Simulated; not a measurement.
CH3AlO2 at 2 levels of theory: results, times and hardware

CH3AlO2 (SMILES [CH2][O][AlH][O-]) has 7 atoms, and is taken here with a charge of −1 and with spin multiplicity 2. A run at the r²SCAN-D4/def2-SVPD level (114 basis functions) finished in 6.9 s, on 2 threads of an AMD EPYC (Zen 3).

Neighbour distances: Al–O 1.59 to 1.73 Å, C–O 1.33 Å, Al–H 1.57 Å, C–H 1.09 Å. Single points, computed with an electronic-structure code. Settings: unrestricted. Each one ran with 2 threads of an AMD EPYC (Zen 3).

Method     Basis                      Energy (hartree)  Wall time  Notes
r²SCAN-D4  def2-SVPD (114 functions)  −432.49612        6.9 s      no search from other starts
HF         STO-3G (27 functions)      −425.60094        0.89 s

No ratio is drawn from the two times, since the runs differ in settings.

The r²SCAN-D4/def2-SVPD run was launched with:
    dft run input.yaml --threads 2 --pin off --max-ram 4350MiB --events-out events.jsonl --progress --plain --runs-dir runs

Times are wall-clock times, each measured once on a shared host, where other jobs can slow it. The program was a development build of December 2026, and later builds may differ in speed. Unless noted, its times include a search for a lower state from other starts. The results hold for the settings shown, and need not be converged.
